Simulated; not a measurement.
# What r²SCAN and CCSD(T) cost for C4H8N2

C4H8N2 (SMILES C=C(N)C=CN) has 14 atoms, and is taken here as neutral and with spin multiplicity 1. A run at the CCSD(T)/def2-SVP level (124 basis functions) needed 37 s, on 2 threads of an Intel Xeon at 2.5 GHz (Skylake/Cascade Lake). Every run below took under a minute.

Neighbour distances: C–N 1.38 to 1.41 Å, C–C 1.35 to 1.46 Å, N–H 1.01 to 1.02 Å, C–H 1.09 Å. Single points, run with an electronic-structure code. Each run used 2 threads of an Intel Xeon at 2.5 GHz (Skylake/Cascade Lake).

| Method | Basis | Energy (hartree) | Correlation energy (hartree) | Wall time | Notes |
| --- | --- | --- | --- | --- | --- |
| MP2 | def2-TZVPP (298 functions) | −266.16616 | −1.07270 | 23 s | 6 frozen orbitals |
| CCSD(T) | def2-SVP (124 functions) | −265.75230 | −0.95968 | 37 s | 6 frozen orbitals |

No cost ratio is given, since the runs differ in settings.

Another geometry was used too. Neighbour distances: C–N 1.38 to 1.40 Å, C–C 1.34 to 1.45 Å, N–H 1.01 Å, C–H 1.07 to 1.08 Å. Single point, computed with an electronic-structure code. Settings: def2-SVP (124 functions); no search from other starts. r²SCAN-D4 took 4.5 s on 2 threads of an Intel Xeon at 2.5 GHz (Skylake/Cascade Lake). Result: energy −266.35572 hartree, HOMO–LUMO gap 3.87 eV.

The CCSD(T)/def2-SVP run was launched with `dft run input.yaml --threads 2 --pin off --max-ram 5220MiB --events-out events.jsonl --progress --plain --runs-dir runs`.

Each time is the wall time of a single run on a shared host, where other jobs can slow it. The times of the program are those of a development build of December 2026. Unless noted, its times include a search for a lower state from other starts. Results belong to these settings; their convergence is not shown here.
